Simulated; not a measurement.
SnH3S3 at 8 levels of theory: results, times and hardware

SnH3S3 (SMILES [SH][Sn]([SH])[SH]) has 7 atoms, and is taken here as neutral and with spin multiplicity 2. A run at the CCSD(T)/def2-TZVPP level (218 basis functions) finished in 13 s, on one NVIDIA H100 GPU and 2 threads of an AMD EPYC 7R13 (Zen 3). Every run below took under five minutes.

Neighbour distances: Sn–S 2.43 Å, S–H 1.34 Å. Single points, computed with an electronic-structure code. Settings: unrestricted; core potential.

Method     Basis                       Energy (hartree)  Correlation energy (hartree)  Dipole (D)  Wall time  Hardware                                            Notes
PBE-D4     def2-TZVPP (218 functions)  −1410.28830       –                             0.09        9.5 s      2 threads, AMD EPYC 7R13 (Zen 3)                    also forces
r²SCAN-D4  def2-TZVPP (218 functions)  −1410.79772       –                             0.15        16 s       2 threads, AMD EPYC 7R13 (Zen 3)                    also forces
B3LYP-D4   def2-TZVPP (218 functions)  −1410.93340       –                             0.25        16 s       2 threads, AMD EPYC 7R13 (Zen 3)                    also forces
PBE0-D4    def2-TZVPP (218 functions)  −1410.38967       –                             –           15 s       2 threads, AMD EPYC 7R13 (Zen 3)
ωB97M-V    def2-TZVPP (218 functions)  −1410.67167       –                             0.35        32 s       2 threads, AMD EPYC 7R13 (Zen 3)                    also forces
B2PLYP     def2-TZVPP (218 functions)  −1410.19817       –                             –           16 s       2 threads, AMD EPYC 7R13 (Zen 3)                    19 frozen orbitals
MP2        def2-QZVPP (382 functions)  −1408.93678       −1.09562                      –           14 s       1 × NVIDIA H100 + 2 threads, AMD EPYC 7R13 (Zen 3)  19 frozen orbitals
CCSD(T)    def2-TZVPP (218 functions)  −1408.72391       −0.91864                      –           13 s       1 × NVIDIA H100 + 2 threads, AMD EPYC 7R13 (Zen 3)  19 frozen orbitals

No ratio to PBE-D4/def2-TZVPP is drawn for the higher levels, because of different hardware or settings or searches for a lower state. A busy host probably lengthened the runs of MP2/def2-QZVPP and CCSD(T)/def2-TZVPP.

Neighbour distances at the start: Sn–S 2.52 to 2.55 Å, S–H 1.32 Å. Geometry optimisation, run with an electronic-structure code. Settings: def2-TZVP (179 functions); unrestricted; core potential. PBE0-D4 took 68 s on one NVIDIA H100 GPU and 2 threads of an AMD EPYC 7R13 (Zen 3). Result: energy −1410.38770 hartree, dipole 0.21 D.

A busy host probably lengthened the run of PBE0-D4.

The CCSD(T)/def2-TZVPP run was launched with:
    dft run in.yaml --threads 2 --pin off --events-out ev --progress --plain --max-ram 32768MiB --backend cuda --devices 0, --max-vram 18GiB

Times are wall-clock times, each measured once on a host shared with other jobs, which makes it rough. Other jobs may have used the GPU too. The program was a development build of December 2026, and later builds may differ in speed. Unless noted, its times include a search for a lower state from other starts. Results belong to these settings; their convergence is not shown here.
